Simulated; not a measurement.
# C8H11BF4S at 7 levels of theory: results, times and hardware

C8H11BF4S (SMILES C[S+](C)c1ccccc1.F[B-](F)(F)F) has 25 atoms, and is taken here as neutral and with spin multiplicity 1. A run at the MP2/def2-SVP level (255 basis functions) needed 14 s, on 4 threads of an Arm Neoverse V1, building on an earlier run. Every run below took under a minute.

Neighbour distances: C–S 1.80 to 1.82 Å, B–F 1.38 to 1.46 Å, C–C 1.40 to 1.41 Å, C–H 1.10 to 1.11 Å. No bond of normal length joins C8H11S and BF4, which come within 2.12 Å. Single points, run with an electronic-structure code. Settings: no search from other starts. Hardware for each run: 4 threads of an Arm Neoverse V1.

| Method | Basis | Energy (hartree) | Correlation energy (hartree) | HOMO–LUMO gap (eV) | Dipole (D) | Wall time | Notes |
| --- | --- | --- | --- | --- | --- | --- | --- |
| PBE-D3(BJ) | STO-3G (85 functions) | −1118.67424 | – | – | 10.27 | 4.2 s | also forces |
| revPBE-D4 | def2-TZVP (506 functions) | −1134.15417 | – | 4.11 | – | 15 s | started from an earlier run |
| r²SCAN-D4 | def2-TZVP (506 functions) | −1134.01436 | – | 4.70 | 12.18 | 33 s | started from an earlier run; also forces |
| HF | def2-TZVP (506 functions) | −1129.80516 | – | 11.72 | – | 34 s | started from an earlier run |
| B3LYP-D4 | 6-31G (152 functions) | −1133.90861 | – | 6.19 | – | 6.0 s |  |
| PBE0-D4 | def2-TZVP (506 functions) | −1133.48051 | – | 6.30 | – | 39 s | started from an earlier run |
| MP2 | def2-SVP (255 functions) | −1130.85291 | −2.04799 | – | – | 14 s | 18 frozen orbitals; started from an earlier run |

No ratio to PBE-D3(BJ)/STO-3G is drawn for the higher levels, since the runs differ in settings.

The MP2/def2-SVP run was launched with `dft run in.yaml --threads 4 --pin off --events-out ev --progress --plain --max-ram 6963MiB`.

Times are wall-clock times, each measured once on a host shared with other jobs, which makes it rough. The times of the program are those of a development build of December 2026. Results belong to these settings; their convergence is not shown here.
